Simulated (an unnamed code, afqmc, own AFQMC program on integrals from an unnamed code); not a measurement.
# CH3Au at 14 levels of theory: results, times and hardware

CH3Au has 5 atoms, and is taken here as neutral and with spin multiplicity 1. A run at the CCSDT(Q)/def2-TZVP level (89 basis functions) took 40 s in the unnamed code, on one NVIDIA H100 GPU and 1 thread of an AMD EPYC 7R13 (Zen 3).

Neighbour distances: Au–C 2.01 Å, C–H 1.09 Å. Single points, run with the unnamed code. Settings: def2-SVP (61 functions); core potential. Hardware for each run: 1 thread of an AMD EPYC.

| Method | Energy (hartree) | Correlation energy (hartree) | HOMO–LUMO gap (eV) | Dipole (D) | Wall time | Notes |
| --- | --- | --- | --- | --- | --- | --- |
| PBE | −175.58429 | – | 3.24 | – | 2.5 s |  |
| revPBE | −175.67883 | – | – | – | 2.5 s |  |
| r²SCAN | −175.63191 | – | – | 0.03 | 6.0 s | also forces |
| HF | −174.34613 | – | – | – | 3.1 s | unrestricted |
| B3LYP | −175.65356 | – | – | – | 3.0 s |  |
| PBE0 | −175.54237 | – | 5.07 | 0.33 | 4.1 s | also forces |
| ωB97M-V | −175.47278 | – | 8.85 | 0.75 | 13 s | also forces |
| B2PLYP | −175.30569 | – | – | – | 5.0 s | 5 frozen orbitals |
| MP2 | −174.87370 | −0.52757 | – | – | 3.0 s | 1 frozen orbital; also forces |
| RPA@PBE | −174.95828 | −0.63889 | – | – | 4.1 s | 5 frozen orbitals |
| SC-NEVPT2(8,8) | −174.78469 | – | – | – | 17 s | frozen core |
| CCSD(T) | −174.79884 | −0.45270 | – | – | 16 s | 5 frozen orbitals; also forces |
| CCSDT(Q) | −174.79965 | −0.45352 | – | – | 3.1 min | 5 frozen orbitals |

At the same numerical settings on the same kind of machine, RPA@PBE took about 1.6 times as long as PBE, SC-NEVPT2(8,8) about 6.7 times and CCSDT(Q) about 74 times. No ratio to PBE is drawn for some of the others, since the runs differ in settings. CCSDT(Q) lies 0.81 millihartree below CCSD(T).

Another geometry was used too. Neighbour distances: Au–C 2.01 Å, C–H 1.10 Å. Single point, run with afqmc (an in-house AFQMC program). Settings: def2-TZVP (89 functions); 18 correlated electrons; integrals made beforehand. AFQMC/CISD (phaseless, with the CISD trial state; statistical error 0.25 millihartree) result: energy −174.90689 hartree.

The geometry is the same as just above. Single points, computed with the unnamed code. Settings: core potential.

| Method | Basis | Energy (hartree) | Correlation energy (hartree) | Wall time | Hardware | Notes |
| --- | --- | --- | --- | --- | --- | --- |
| PBE | def2-TZVP (89 functions) | −175.63731 | – | 2.4 s | 1 thread, AMD EPYC 7R13 (Zen 3) | unrestricted |
| CCSD(T) | def2-TZVPP (129 functions) | −174.99737 | −0.59945 | 21 s | 1 × NVIDIA H100 + 1 thread, AMD EPYC 7R13 (Zen 3) | 5 frozen orbitals |
| CCSDT(Q) | def2-TZVP (89 functions) | −174.90693 | −0.51099 | 40 s | 1 × NVIDIA H100 + 1 thread, AMD EPYC 7R13 (Zen 3) | 5 frozen orbitals |

No ratio to PBE/def2-TZVP is drawn for CCSD(T)/def2-TZVPP or CCSDT(Q)/def2-TZVP, since the runs differ in hardware and settings. A busy host probably lengthened the run of CCSD(T)/def2-TZVPP.

Neighbour distances at the start: Au–C 2.04 Å, C–H 1.08 to 1.09 Å. Geometry optimisation, run with the unnamed code. Settings: def2-SVP (61 functions); core potential. PBE0 took 20 s on one NVIDIA H100 GPU and 1 thread of an AMD EPYC 7R13 (Zen 3). Result: energy −175.54255 hartree, dipole 0.34 D.

A busy host probably lengthened the run of PBE0.

The CCSDT(Q)/def2-TZVP run was launched with `dft run in.yaml --threads 1 --pin off --events-out ev --progress --plain --max-ram 24576MiB --backend cuda --devices 0, --max-vram 18GiB`.

Each time is the wall time of a single run on a host shared with other jobs, which makes it rough. Other jobs may have used the GPU too. The times of the unnamed code are those of a development build of December 2026. Unless noted, its times include a search for a lower state from other starts. Results belong to these settings; their convergence is not shown here.
